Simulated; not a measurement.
# What r²SCAN and CCSD(T) cost for CH9Ge2OP

CH9Ge2OP (SMILES C[O][GeH2][PH][GeH3]) has 14 atoms, and is taken here as neutral and with spin multiplicity 1. A run at the CCSD(T)/def2-SVP level (155 basis functions) needed 48 s, on 4 threads of an Arm Neoverse V1.

Neighbour distances include: Ge–P 2.35 Å, Ge–O 1.79 Å, C–O 1.41 Å, Ge–H 1.54 to 1.55 Å. Single points, computed with an electronic-structure code. Each run used 4 threads of an Arm Neoverse V1.

| Method | Basis | Energy (hartree) | Correlation energy (hartree) | Wall time | Notes |
| --- | --- | --- | --- | --- | --- |
| MP2 | def2-TZVPP (326 functions) | −4610.61197 | −1.09319 | 11 s | 25 frozen orbitals |
| CCSD(T) | def2-SVP (155 functions) | −4609.72872 | −0.99752 | 48 s | 25 frozen orbitals |

No ratio is drawn from the two times, since the runs differ in settings.

Another geometry was used too. Neighbour distances include: Ge–P 2.29 to 2.32 Å, Ge–O 1.76 Å, C–O 1.41 Å, Ge–H 1.50 to 1.53 Å. Single point, computed with an electronic-structure code. Settings: def2-SVP (155 functions); no search from other starts. r²SCAN-D4 took 2.6 s on 4 threads of an Arm Neoverse V1. Result: energy −4613.29235 hartree.

The CCSD(T)/def2-SVP run was launched with `dft run input.yaml --threads 4 --pin off --max-ram 7830MiB --events-out events.jsonl --progress --plain --runs-dir runs`.

Times are wall-clock times, each measured once on a shared host, where other jobs can slow it. The program was a development build of December 2026, and later builds may differ in speed. Unless noted, its times include a search for a lower state from other starts. Results belong to these settings; their convergence is not shown here.
